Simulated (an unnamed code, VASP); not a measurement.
# What HSE06 cost for CuB25N25

The system is a slab of composition CuB25N25. A run at the HSE06 level (51 atoms, 1×1×1 k mesh) finished in 75 s in the unnamed code, on one NVIDIA H100 GPU and 2 threads of an AMD EPYC 7R13 (Zen 3).

Cell: 51 atoms, edges of 12.518, 12.518 and 15.000 Å, angles of 90°, 90° and 120°. Single point with forces, populations and analysis of states, run with the unnamed code. Settings: plane waves to 420 eV with PAW; a 1×1×1 k mesh; spin-polarised. HSE06 took 75 s on one NVIDIA H100 GPU and 2 threads of an AMD EPYC 7R13 (Zen 3). Result: gap 1.90 eV, largest force 0.646 eV/Å, net moment 1.00 μB.

The forces show that the atoms are well away from equilibrium.

The cell is the same as above. Single point with forces, stress and populations, run with VASP 6.6.1. Settings: plane waves to 520 eV with PAW (B, Cu, N); a 1×1×1 k mesh; spin-polarised. PBEsol result: gap 1.00 eV, largest force 0.045 eV/Å, net moment 1.00 μB.

The HSE06 run was launched with `dft run in.yaml --threads 2 --pin off --max-ram 20900MiB --runs-dir r --events-out ev --progress --plain --backend cuda --devices 0, --max-vram 18GiB`.

Times are wall-clock times, each measured once on a shared host, where other jobs can slow it. Other jobs may have used the GPU too. The times of the unnamed code are those of a development build of December 2026. With spin, its times can include a search for a lower state. Gaps lie between the cell's highest filled and lowest empty level on the k mesh. The results hold for the settings shown, and need not be converged.
